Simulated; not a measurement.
# Timings for ZrV3: PBE and r²SCAN

The system is a crystal of composition ZrV3. A run at the r²SCAN level (4 atoms, 12×12×12 k mesh) needed 19 s, on 1 thread of an AMD EPYC 7R43 (Zen 3). Every run below took under a minute.

Cell: 4 atoms, space group Fm-3m, edges of 4.452 Å, angles of 60°, 15.60 Å³ per atom. Single points with forces and stress, run with an electronic-structure code. Settings: a 12×12×12 k mesh; no spin polarisation.
- PBE (plane waves to 420 eV with PAW; also bands on a path, DOS, Bader charges, populations and fields on a grid): 43 s on 1 thread of an Arm Neoverse V2; no gap, pressure 0.0 GPa
- r²SCAN (plane waves to 500 eV with PAW): 19 s on 1 thread of an AMD EPYC 7R43 (Zen 3); no gap, pressure −1.9 GPa

No cost ratio is given, since the runs differ in hardware and settings.

The r²SCAN run was launched with `dft run input.yaml --threads 1 --pin off --max-ram 2560MiB --backend cpu --events-out ev --progress --plain --runs-dir out`.

Each time is the wall time of a single run on a shared host, where other jobs can slow it. The program was a development build of December 2026, and later builds may differ in speed. Results belong to these settings; their convergence is not shown here.
